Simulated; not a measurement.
# InF6: results and run times by method

InF6 has 7 atoms, and is taken here with a charge of −3 and with spin multiplicity 1. A run at the CCSD(T)/def2-SVPD level (170 basis functions) took 3.0 min, on 4 threads of an Intel Xeon at 2.5 GHz, building on an earlier run.

Neighbour distances: In–F 2.20 Å. Single points, run with an electronic-structure code. Settings: no search from other starts. Hardware for each run: 4 threads of an Intel Xeon at 2.5 GHz.

| Method | Basis | Energy (hartree) | Correlation energy (hartree) | HOMO–LUMO gap (eV) | Wall time | Notes |
| --- | --- | --- | --- | --- | --- | --- |
| LDA | def2-TZVPD (296 functions) | −785.32944 | – | 3.48 | 4.6 s | core potential; started from an earlier run |
| PBE-D4 | def2-TZVPD (296 functions) | −788.90181 | – | 3.26 | 5.5 s | core potential; started from an earlier run |
| B97M-V | def2-TZVPD (296 functions) | −789.22609 | – | 3.81 | 20 s | core potential; started from an earlier run |
| r²SCAN-D4 | def2-TZVPD (296 functions) | −789.27839 | – | 4.03 | 12 s | core potential; started from an earlier run; also forces |
| HF | STO-3G (57 functions) | −6270.02073 | – | 16.98 | 1.1 s |  |
| PBE0-D4 | def2-TZVPD (296 functions) | −788.86766 | – | 5.60 | 11 s | core potential; started from an earlier run |
| MP2 | def2-TZVPD (296 functions) | −787.89729 | −1.89718 | – | 18 s | 10 frozen orbitals; core potential; started from an earlier run |
| RPA@PBE | def2-TZVPD (296 functions) | −788.63968 | −2.77375 | – | 22 s | 10 frozen orbitals; core potential; started from an earlier run |
| CCSD(T) | def2-SVPD (170 functions) | −786.70589 | −1.40972 | – | 3.0 min | 10 frozen orbitals; core potential; started from an earlier run |

No ratio to PBE-D4/def2-TZVPD is drawn for the higher levels, because of different settings or a start from an earlier run. The highest filled level lies above zero in at least one run, where the extra charge is then held only by the finite basis.

The CCSD(T)/def2-SVPD run was launched with `dft run in.yaml --threads 4 --pin off --events-out ev --progress --plain --max-ram 4787MiB`.

Each time is the wall time of a single run on a shared host, where other jobs can slow it. The times of the program are those of a development build of December 2026. Results belong to these settings; their convergence is not shown here.
